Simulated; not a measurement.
# The cost of calculations on C6H7NO

C6H7NO (SMILES N#CCC1CCC1=O) has 15 atoms, and is taken here as neutral and with spin multiplicity 1. A run at the CCSD(T)/def2-SVP level (147 basis functions) finished in 73 s, on 2 threads of an Arm Neoverse V1. Every run below took under five minutes.

Neighbour distances: C–O 1.21 Å, C–N 1.17 Å, C–C 1.46 to 1.56 Å, C–H 1.11 Å. Single points, computed with an electronic-structure code. Each run used 2 threads of an Arm Neoverse V1.
- MP2 (def2-TZVPP, 346 functions; 8 frozen orbitals): 19 s; energy −362.07987 hartree, correlation energy −1.38829 hartree
- CCSD(T) (def2-SVP, 147 functions; 8 frozen orbitals): 73 s; energy −361.51598 hartree, correlation energy −1.23396 hartree

No cost ratio is given, since the runs differ in settings.

Another geometry was used too. Neighbour distances: C–O 1.19 Å, C–N 1.14 Å, C–C 1.44 to 1.54 Å, C–H 1.09 Å. Single point, run with an electronic-structure code. Settings: def2-SVP (147 functions); no search from other starts. r²SCAN-D4 took 3.9 s on 2 threads of an Arm Neoverse V1. Result: energy −362.30217 hartree, HOMO–LUMO gap 4.28 eV.

The CCSD(T)/def2-SVP run was launched with `dft run input.yaml --threads 2 --pin off --max-ram 5220MiB --events-out events.jsonl --progress --plain --runs-dir runs`.

Times are wall-clock times, each measured once on a host shared with other jobs, which makes it rough. The times of the program are those of a development build of December 2026. Unless noted, its times include a search for a lower state from other starts. Results belong to these settings; their convergence is not shown here.
